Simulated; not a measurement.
# GeTe3 at 3 levels of theory: results, times and hardware

GeTe3 has 4 atoms, and is taken here as neutral and with spin multiplicity 3, which need not be its ground state. A run at the PBE0-D4/def2-TZVP level (198 basis functions) took 16 s, on 4 threads of an Arm Neoverse V2.

Neighbour distances: Te–Te 2.71 Å, Ge–Te 2.68 Å. Single points, run with an electronic-structure code. Settings: def2-TZVP (198 functions); unrestricted; no search from other starts; core potential. Each one ran with 4 threads of an Arm Neoverse V2.
- PBE-D4 (started from an earlier run): 5.5 s; energy −2880.83240 hartree
- r²SCAN-D4 (started from an earlier run): 14 s; energy −2881.44996 hartree
- PBE0-D4: 16 s; energy −2880.92120 hartree

No ratio to PBE-D4 is drawn for r²SCAN-D4 or PBE0-D4, because of different settings or a start from an earlier run.

The PBE0-D4 run was launched with `dft run in.yaml --threads 4 --pin off --events-out ev --progress --plain --max-ram 4787MiB`.

Times are wall-clock times, each measured once on a shared host, where other jobs can slow it. The program was a development build of December 2026, and later builds may differ in speed. Results belong to these settings; their convergence is not shown here.
